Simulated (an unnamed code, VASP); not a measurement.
What HSE06 cost for CdZn7Si8P16

The system is a periodic cell of composition CdZn7Si8P16. A run at the HSE06 level (64 atoms, 1×1×1 shifted k mesh) needed 27 s in the unnamed code, on one NVIDIA GB300 GPU and 8 threads of an Arm Neoverse V2.

Cell: 64 atoms, edges of 10.772, 10.775 and 10.463 Å, angles of 90°, 18.98 Å³ per atom. Single point with forces, populations and analysis of states, run with the unnamed code. Settings: plane waves to 420 eV with PAW; a 1×1×1 shifted k mesh; no spin polarisation; symmetry off. HSE06 took 27 s on one NVIDIA GB300 GPU and 8 threads of an Arm Neoverse V2. Result: gap 2.64 eV, largest force 0.340 eV/Å.

The cell is the same as above. Single point with forces, stress and fields on a grid, run with VASP 6.6.1. Settings: plane waves to 500 eV with PAW (Cd, P, Si, Zn); a 1×1×1 shifted k mesh; no spin polarisation; symmetry off; PBEsol with 1 MPI rank on an Intel Xeon 6975P-C (Granite Rapids). Result: gap 1.79 eV, pressure 0.2 GPa, largest force 0.035 eV/Å.

The HSE06 run was launched with:
    dft run in.yaml --threads 8 --pin off --max-ram 118750MiB --runs-dir r --events-out ev --progress --plain --backend cuda --devices 0,

Each time is the wall time of a single run on a shared host, where other jobs can slow it. Other jobs may have used the GPU too. The times of the unnamed code are those of a development build of December 2026. Gaps are read on the k mesh, which can miss the band edges. Results belong to these settings; their convergence is not shown here.
